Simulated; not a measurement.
C2H8B2Cl2 at 2 levels of theory: results, times and hardware

C2H8B2Cl2 (SMILES C[BH-]1[Cl+][BH2-]C[Cl+]1) has 14 atoms, and is taken here as neutral and with spin multiplicity 1. A run at the r²SCAN-D4/def2-SVP level (132 basis functions) finished in 3.6 s, on 2 threads of an Arm Neoverse V1. Every run below took under ten seconds.

Neighbour distances include: C–Cl 1.79 Å, B–Cl 1.86 to 1.96 Å, B–C 1.60 to 1.63 Å, C–H 1.09 Å. Single points, run with an electronic-structure code. Each one ran with 2 threads of an Arm Neoverse V1.

Method     Basis                     Energy (hartree)  HOMO–LUMO gap (eV)  Wall time  Notes
r²SCAN-D4  def2-SVP (132 functions)  −1050.61094       6.21                3.6 s      no search from other starts
HF         STO-3G (46 functions)     −1037.40646       –                   0.26 s

No cost ratio is given, since the runs differ in settings.

The r²SCAN-D4/def2-SVP run was launched with:
    dft run input.yaml --threads 2 --pin off --max-ram 6090MiB --events-out events.jsonl --progress --plain --runs-dir runs

Each time is the wall time of a single run on a host shared with other jobs, which makes it rough. The program was a development build of December 2026, and later builds may differ in speed. Unless noted, its times include a search for a lower state from other starts. Results belong to these settings; their convergence is not shown here.
